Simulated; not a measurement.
# BSiSbNH8 at 3 levels of theory: results, times and hardware

BSiSbNH8 has 12 atoms, and is taken here with a charge of +1 and with spin multiplicity 1. A run at the CCSD(T)/def2-SVP level (112 basis functions) took 16 s, on 2 threads of an Intel Xeon Platinum 8375C (Ice Lake). Every run below took under a minute.

Neighbour distances include: Si–Sb 2.62 Å, Si–N 1.88 Å, B–N 1.58 Å, Sb–H 1.73 to 1.84 Å. Single points, computed with an electronic-structure code. Settings: core potential. Each run used 2 threads of an Intel Xeon Platinum 8375C (Ice Lake).

| Method | Basis | Energy (hartree) | Correlation energy (hartree) | HOMO–LUMO gap (eV) | Wall time | Notes |
| --- | --- | --- | --- | --- | --- | --- |
| PBE0 | def2-TZVPD (245 functions) | −613.74820 | – | 5.49 | 14 s | also forces |
| MP2 | def2-TZVPP (266 functions) | −612.61650 | −0.80590 | – | 12 s | 11 frozen orbitals |
| CCSD(T) | def2-SVP (112 functions) | −612.17129 | −0.56834 | – | 16 s | 11 frozen orbitals |

No ratio to PBE0/def2-TZVPD is drawn for MP2/def2-TZVPP or CCSD(T)/def2-SVP, since the runs differ in settings.

The CCSD(T)/def2-SVP run was launched with `dft run input.yaml --threads 2 --pin off --max-ram 4350MiB --events-out events.jsonl --progress --plain --runs-dir runs`.

Times are wall-clock times, each measured once on a shared host, where other jobs can slow it. The program was a development build of December 2026, and later builds may differ in speed. Unless noted, its times include a search for a lower state from other starts. Results belong to these settings; their convergence is not shown here.
